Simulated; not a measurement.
# How long does r²SCAN take for C3H4Al?

C3H4Al has 8 atoms, and is taken here with a charge of −1 and with spin multiplicity 1. A run at the r²SCAN-D4/def2-SVPD level (116 basis functions) finished in 3.3 s, on 2 threads of an Intel Xeon at 2.5 GHz (Skylake/Cascade Lake). Every run below took under ten seconds.

Neighbour distances: Al–C 2.06 Å, C–C 1.22 to 1.46 Å, C–H 1.09 to 1.10 Å. No bond of normal length joins C3H3Al and H, which come within 2.08 Å. Single points, run with an electronic-structure code. Hardware for each run: 2 threads of an Intel Xeon at 2.5 GHz (Skylake/Cascade Lake).
- r²SCAN-D4 (def2-SVPD, 116 functions; no search from other starts): 3.3 s; energy −358.80021 hartree, HOMO–LUMO gap 1.56 eV
- HF (STO-3G, 28 functions): 0.31 s; energy −353.16427 hartree

No ratio is drawn from the two times, since the runs differ in settings. The highest filled level lies above zero in at least one run, where the extra charge is then held only by the finite basis.

The r²SCAN-D4/def2-SVPD run was launched with `dft run input.yaml --threads 2 --pin off --max-ram 4350MiB --events-out events.jsonl --progress --plain --runs-dir runs`.

Times are wall-clock times, each measured once on a host shared with other jobs, which makes it rough. The times of the program are those of a development build of December 2026. Unless noted, its times include a search for a lower state from other starts. The results hold for the settings shown, and need not be converged.
